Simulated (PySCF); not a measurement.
# What CAM-B3LYP and PBE0 cost for C7H10O

C7H10O (SMILES COC1=CCCC=C1) has 18 atoms, and is taken here as neutral and with spin multiplicity 1. An NMR calculation at the PBE0/pcSseg-1 level (186 basis functions) needed 44 s in PySCF, on 1 thread of an Intel Xeon at 2.7 GHz. Every run below took under five minutes.

Neighbour distances: C–O 1.37 to 1.40 Å, C–C 1.33 to 1.53 Å, C–H 1.08 to 1.10 Å. NMR calculations with field gradients, computed with PySCF 2.14.0 (with in-house routines). Settings: pcSseg-1 (186 functions); density fitting. Each one ran with 1 thread of an Intel Xeon at 2.7 GHz.

| Method | Mean C shielding (ppm) | Mean H shielding (ppm) | HOMO–LUMO gap (eV) | Wall time |
| --- | --- | --- | --- | --- |
| CAM-B3LYP | 92.7 | 28.12 | 7.87 | 64 s |
| PBE0 | 96.5 | 28.04 | 5.45 | 44 s |

No cost ratio is given, since the runs differ in settings.

Times are wall-clock times, each measured once on a host shared with other jobs, which makes it rough. Results belong to these settings; their convergence is not shown here.
